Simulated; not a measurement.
# What PBE and r²SCAN cost for Mg3Co

The system is a crystal of composition Mg3Co. A relaxation of cell and atoms at the r²SCAN level (4 atoms, 4×4×4 k mesh) finished in 27 s, on 1 thread of an Intel Xeon Platinum 8488C (Sapphire Rapids).

Starting cell: 4 atoms, space group Pm-3m, edges of 4.086 Å, angles of 90°, 17.05 Å³ per atom. Relaxations of cell and atoms, run with an electronic-structure code. Further output: populations. Settings: spin-polarised.

| Method | Basis | k mesh | Relaxed volume (Å³/atom) | Gap (eV) | Net moment (μB) | Wall time | Hardware |
| --- | --- | --- | --- | --- | --- | --- | --- |
| PBE | PAW, 420 eV | 12×12×12 | 17.91 | none | 1.27 | 50 s | 1 thread, Intel Xeon 6975P-C (Granite Rapids) |
| r²SCAN | PAW, 500 eV | 4×4×4 | 18.20 | none | 2.00 | 27 s | 1 thread, Intel Xeon Platinum 8488C (Sapphire Rapids) |

No cost ratio is given, since the runs differ in hardware and settings.

The r²SCAN run was launched with `dft run input.yaml --threads 1 --pin off --max-ram 2560MiB --backend cpu --events-out ev --progress --plain --runs-dir out`.

Each time is the wall time of a single run on a host shared with other jobs, which makes it rough. The times of the program are those of a development build of December 2026. With spin, its times can include a search for a lower state. Some runs may not have reached the lowest state. Results belong to these settings; their convergence is not shown here.
